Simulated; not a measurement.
# How long does r²SCAN take for BN5H6?

BN5H6 (SMILES NN=[B-](N)N=[NH2+]) has 12 atoms, and is taken here as neutral and with spin multiplicity 1. A run at the r²SCAN-D4/def2-SVP level (114 basis functions) needed 1.3 s, on 2 threads of an Intel Xeon Platinum 8488C (Sapphire Rapids).

Neighbour distances: N–N 1.31 to 1.34 Å, B–N 1.39 to 1.40 Å, N–H 1.00 to 1.02 Å. Single points, computed with an electronic-structure code. Each run used 2 threads of an Intel Xeon Platinum 8488C (Sapphire Rapids).

| Method | Basis | Energy (hartree) | Wall time | Notes |
| --- | --- | --- | --- | --- |
| r²SCAN-D4 | def2-SVP (114 functions) | −301.78099 | 1.3 s | no search from other starts |
| HF | STO-3G (36 functions) | −296.42217 | 0.18 s |  |

No cost ratio is given, since the runs differ in settings.

The r²SCAN-D4/def2-SVP run was launched with `dft run input.yaml --threads 2 --pin off --max-ram 4350MiB --events-out events.jsonl --progress --plain --runs-dir runs`.

Each time is the wall time of a single run on a shared host, where other jobs can slow it. The times of the program are those of a development build of December 2026. Unless noted, its times include a search for a lower state from other starts. The results hold for the settings shown, and need not be converged.
